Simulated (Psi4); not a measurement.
# What PBE and MP2 cost for GeH2I

GeH2I (SMILES [GeH2][I]) has 4 atoms, and is taken here as neutral and with spin multiplicity 4, which need not be its ground state. A run at the MP2/def2-TZVP level (110 basis functions) took 19 s in Psi4, on 1 thread of an Intel Xeon Platinum 8259CL (Cascade Lake).

Neighbour distances: Ge–I 2.51 Å, Ge–H 1.55 Å. Single points, computed with Psi4 1.11. Settings: def2-TZVP (110 functions); unrestricted; core potential.
- BLYP (also forces): 58 s on 1 thread of an Intel Xeon Platinum 8259CL (Cascade Lake); energy −2375.72774 hartree, dipole 1.02 D
- PBE (also forces): 60 s on 1 thread of an Intel Xeon Platinum 8259CL (Cascade Lake); energy −2375.40083 hartree, dipole 1.08 D
- HF (also forces): 30 s on 1 thread of an Intel Xeon Platinum 8259CL (Cascade Lake); energy −2373.02209 hartree, dipole 2.09 D
- ωB97M-V: 1.7 min on 1 thread of an AMD EPYC 7R43 (Zen 3); energy −2375.57892 hartree, dipole 1.92 D
- B2PLYP (13 frozen orbitals; density fitting for correlation): 23 s on 1 thread of an AMD EPYC 7R43 (Zen 3); energy −2375.17897 hartree
- MP2 (13 frozen orbitals): 19 s on 1 thread of an Intel Xeon Platinum 8259CL (Cascade Lake); energy −2373.73546 hartree, correlation energy −0.71337 hartree

No ratio to PBE is drawn for ωB97M-V, B2PLYP or MP2, since the runs differ in hardware or settings.

The MP2 run was launched with `psi4 -i geh2i.in -o geh2i.out -n 1`.

Times are wall-clock times, each measured once on a host shared with other jobs, which makes it rough. The results hold for the settings shown, and need not be converged.
